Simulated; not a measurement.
# How long does r²SCAN take for LaB4?

The system is a crystal of composition LaB4. A relaxation of cell and atoms at the r²SCAN level (20 atoms, 6×6×8 k mesh) took 3.9 min, on 4 threads of an Intel Xeon at 2.7 GHz. Every run below took under five minutes.

Starting cell: 20 atoms, space group P4/mbm, edges of 7.311, 7.311 and 4.184 Å, angles of 90°, 11.18 Å³ per atom. Relaxations of cell and atoms, run with an electronic-structure code. Settings: a 6×6×8 k mesh; no spin polarisation. Each run used 4 threads of an Intel Xeon at 2.7 GHz.

| Method | Basis | Relaxed volume (Å³/atom) | Gap (eV) | Wall time |
| --- | --- | --- | --- | --- |
| PBE-D3(BJ) | PAW, 420 eV | 10.92 | none | 2.4 min |
| PBEsol | PAW, 420 eV | 10.96 | none | 2.6 min |
| r²SCAN | PAW, 500 eV | 11.23 | none | 3.9 min |

No ratio to PBE-D3(BJ) is drawn for r²SCAN, since the runs differ in settings.

The r²SCAN run was launched with `dft run input.yaml --threads 4 --pin off --max-ram 10240MiB --backend cpu --events-out ev --progress --plain --runs-dir out`.

Times are wall-clock times, each measured once on a host shared with other jobs, which makes it rough. The times of the program are those of a development build of December 2026. The results hold for the settings shown, and need not be converged.
